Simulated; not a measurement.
Timings for K4: PBE, CCSD(T) and more

K4 has 4 atoms, and is taken here as neutral and with spin multiplicity 3, which need not be its ground state. A run at the CCSD(T)/def2-TZVPP level (132 basis functions) finished in 80 s, on 4 threads of an Arm Neoverse V1, building on an earlier run. Every run below took under five minutes.

Neighbour distances: K–K 4.31 to 4.32 Å. Single points, run with an electronic-structure code. Settings: unrestricted; no search from other starts. Hardware for each run: 4 threads of an Arm Neoverse V1.

Method   Basis                       Energy (hartree)  Correlation energy (hartree)  Wall time  Notes
BLYP     def2-TZVP (132 functions)   −2399.66527       –                             5.5 s      started from an earlier run
PBE      def2-TZVP (132 functions)   −2398.81340       –                             4.6 s      started from an earlier run
B97M-V   def2-TZVP (132 functions)   −2399.07768       –                             21 s       started from an earlier run
r²SCAN   def2-TZVP (132 functions)   −2399.52680       –                             12 s       started from an earlier run
HF       STO-3G (52 functions)       −2372.33717       –                             0.81 s
HSE06    def2-TZVP (132 functions)   −2398.96951       –                             7.0 s      started from an earlier run
PBE0     def2-TZVP (132 functions)   −2399.00103       –                             9.0 s      started from an earlier run
ωB97M-V  def2-TZVP (132 functions)   −2399.55745       –                             34 s       started from an earlier run
MP2      def2-TZVP (132 functions)   −2397.27447       −0.65738                      5.5 s      20 frozen orbitals; started from an earlier run
RPA@PBE  def2-TZVP (132 functions)   −2397.65360       −1.06040                      6.0 s      20 frozen orbitals; started from an earlier run
CCSD(T)  def2-TZVPP (132 functions)  −2397.34608       −0.72899                      80 s       20 frozen orbitals; started from an earlier run

No ratio to PBE/def2-TZVP is drawn for the higher levels, because of different settings or a start from an earlier run. ⟨S²⟩ of the unrestricted determinant reaches 2.68, against 2.00 for a pure spin state. The T1 diagnostic reaches 0.045, so coupled cluster is less dependable here than usual.

The CCSD(T)/def2-TZVPP run was launched with:
    dft run in.yaml --threads 4 --pin off --events-out ev --progress --plain --max-ram 3916MiB

Each time is the wall time of a single run on a host shared with other jobs, which makes it rough. The times of the program are those of a development build of December 2026. The results hold for the settings shown, and need not be converged.
